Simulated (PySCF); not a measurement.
ThH14O7: results and run times by method

ThH14O7 has 22 atoms, and is taken here with a charge of +4 and with spin multiplicity 1. A run at the CAM-B3LYP level (255 basis functions) finished in 36 s in PySCF, on 4 threads of an Arm Neoverse V2, building on an earlier run.

Neighbour distances: Th–O 2.45 to 2.49 Å, O–H 0.98 to 0.99 Å. Single points with forces, run with PySCF 2.14.0. Settings: Th Stuttgart RSC 1997 with ECP60, O def2-SVP, H def2-SVP (255 functions); density fitting; started from an earlier run. Hardware for each run: 4 threads of an Arm Neoverse V2.

Method     Energy (hartree)  HOMO–LUMO gap (eV)  Wall time
BP86       −940.98562        3.61                25 s
CAM-B3LYP  −940.60468        9.89                36 s

No cost ratio is given, because of a start from an earlier run.

The CAM-B3LYP run was launched with:
    OMP_NUM_THREADS=4 python run.py

Each time is the wall time of a single run on a host shared with other jobs, which makes it rough. Results belong to these settings; their convergence is not shown here.
